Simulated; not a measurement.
# The cost of calculations on LiGa63O95

The system is a supercell of composition LiGa63O95. A run at the HSE06 level (159 atoms, 1×1×1 k mesh) finished in 31 s, on one NVIDIA H100 GPU and 4 threads of an AMD EPYC 7R13 (Zen 3), building on an earlier run.

Cell: 159 atoms, edges of 12.456, 12.333 and 11.754 Å, angles of 90°, 103.7° and 90°, 11.03 Å³ per atom. Single points with forces, computed with an electronic-structure code. Settings: no spin polarisation. Each one ran with one NVIDIA H100 GPU and 4 threads of an AMD EPYC 7R13 (Zen 3).
- PBE (plane waves to 420 eV with PAW (an earlier set); 2×2×2 shifted mesh; started from an earlier run; also populations and analysis of states): 31 s; gap 2.35 eV, largest force 0.036 eV/Å
- r²SCAN (plane waves to 500 eV with PAW (an earlier set); 1×1×1 mesh): 5.3 s; gap 2.34 eV, largest force 0.384 eV/Å
- HSE06 (plane waves to 420 eV with PAW (an earlier set); 1×1×1 mesh; started from an earlier run; also populations and analysis of states): 31 s; gap 3.46 eV, largest force 0.460 eV/Å

No ratio to PBE is drawn for r²SCAN or HSE06, since the runs differ in settings.

Each time is the wall time of a single run on a shared host, where other jobs can slow it. Other jobs may have used the GPU too. The program was a development build of December 2026, and later builds may differ in speed. Gaps lie between the cell's highest filled and lowest empty level on the k mesh. The results hold for the settings shown, and need not be converged.
